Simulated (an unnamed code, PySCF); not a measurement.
# NbN2H5O2: results and run times by method

NbN2H5O2 (SMILES [NH]=[Nb]([NH2])([OH])[OH]) has 10 atoms, and is taken here as neutral and with spin multiplicity 1. A run at the CCSD(T)/def2-TZVPP level (250 basis functions) finished in 3.0 min in the unnamed code, on 4 threads of an Intel Xeon Platinum 8488C (Sapphire Rapids).

Neighbour distances: Nb–O 1.91 Å, Nb–N 1.75 to 1.98 Å, O–H 0.96 Å, N–H 1.01 Å. Single points, run with the unnamed code. Settings: core potential. Each one ran with 4 threads of an Intel Xeon Platinum 8488C (Sapphire Rapids).

| Method | Basis | Energy (hartree) | Correlation energy (hartree) | HOMO–LUMO gap (eV) | Dipole (D) | Wall time | Notes |
| --- | --- | --- | --- | --- | --- | --- | --- |
| LDA | def2-TZVPP (250 functions) | −318.16799 | – | 4.82 | – | 1.1 s |  |
| revPBE-D4 | def2-TZVPP (250 functions) | −320.24259 | – | 4.82 | – | 1.7 s |  |
| B97M-V | def2-TZVPP (250 functions) | −320.18858 | – | 5.38 | – | 6.0 s |  |
| r²SCAN-D4 | def2-TZVPP (250 functions) | −320.15324 | – | 5.28 | 1.18 | 3.2 s | also forces |
| HSE06-D4 | def2-TZVPP (250 functions) | −319.93427 | – | 6.32 | – | 2.6 s |  |
| PBE0-D4 | def2-TZVPP (250 functions) | −319.94771 | – | 7.11 | – | 2.4 s |  |
| r²SCANh-D4 | def2-TZVPP (250 functions) | −320.11177 | – | 6.14 | – | 3.4 s |  |
| PBE-QIDH | def2-TZVPP (250 functions) | −319.84803 | – | – | – | 5.0 s | 4 frozen orbitals |
| MP2 | def2-QZVPP (459 functions) | −319.70582 | −1.50897 | – | – | 15 s | 4 frozen orbitals |
| RPA@PBE | def2-TZVPP (250 functions) | −320.16209 | −2.06394 | – | – | 6.0 s | 4 frozen orbitals |
| CCSD(T) | def2-TZVPP (250 functions) | −319.61863 | −1.43876 | – | – | 3.0 min | 4 frozen orbitals |

On like hardware and at like settings, PBE-QIDH/def2-TZVPP took about 4.6 times as long as LDA/def2-TZVPP, RPA@PBE/def2-TZVPP about 5.5 times and CCSD(T)/def2-TZVPP about 160 times. No ratio to LDA/def2-TZVPP is drawn for r²SCAN-D4/def2-TZVPP or MP2/def2-QZVPP, since the runs differ in settings.

Neighbour distances: Nb–O 1.91 Å, Nb–N 1.75 to 1.98 Å, O–H 0.96 Å, N–H 1.01 Å. Single points, computed with PySCF 2.14.0. Settings: def2-SVP (112 functions); core potential. Each one ran with 1 thread of an Intel Xeon at 2.5 GHz (Skylake/Cascade Lake).

| Method | Energy (hartree) | Correlation energy (hartree) | HOMO–LUMO gap (eV) | Dipole (D) | Notes |
| --- | --- | --- | --- | --- | --- |
| HF | −317.83244 | – | 13.08 | 1.48 | also forces |
| PBE0 | −319.60334 | – | 7.13 | 1.42 | also forces |
| CCSD | −318.89053 | −1.05809 | – | – | 4 frozen orbitals |

The CCSD(T)/def2-TZVPP run was launched with `dft run in.yaml --threads 4 --pin off --events-out ev --progress --plain --max-ram 10444MiB`.

Times are wall-clock times, each measured once on a host shared with other jobs, which makes it rough. The times of the unnamed code are those of a development build of December 2026. Unless noted, its times include a search for a lower state from other starts. The results hold for the settings shown, and need not be converged.
